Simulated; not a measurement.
# AlBSiH3O at 6 levels of theory: results, times and hardware

AlBSiH3O has 7 atoms, and is taken here with a charge of +1 and with spin multiplicity 1. A run at the CCSD(T)/def2-TZVPP level (188 basis functions) needed 35 s, on 2 threads of an Arm Neoverse V1. Every run below took under a minute.

Neighbour distances include: Si–O 1.73 Å, Al–O 1.62 Å, B–Si 2.03 Å, Al–H 1.55 Å. Single points, run with an electronic-structure code. Settings: def2-TZVPP (188 functions). Each one ran with 2 threads of an Arm Neoverse V1.
- PBE-D4: 2.5 s; energy −633.14327 hartree
- r²SCAN-D4: 4.3 s; energy −633.43534 hartree
- B3LYP-D4: 2.9 s; energy −633.61232 hartree
- PBE0-D4: 3.0 s; energy −633.19415 hartree, HOMO–LUMO gap 2.58 eV
- ωB97M-V: 11 s; energy −633.48360 hartree
- CCSD(T) (12 frozen orbitals): 35 s; energy −632.46990 hartree, correlation energy −0.53260 hartree

With matching settings and hardware, r²SCAN-D4 took about 1.8 times as long as PBE-D4, ωB97M-V about 4.3 times and CCSD(T) about 14 times.

The CCSD(T) run was launched with `dft run in.yaml --threads 2 --pin off --events-out ev --progress --plain --max-ram 4352MiB`.

Times are wall-clock times, each measured once on a shared host, where other jobs can slow it. The times of the program are those of a development build of December 2026. Unless noted, its times include a search for a lower state from other starts. Results belong to these settings; their convergence is not shown here.
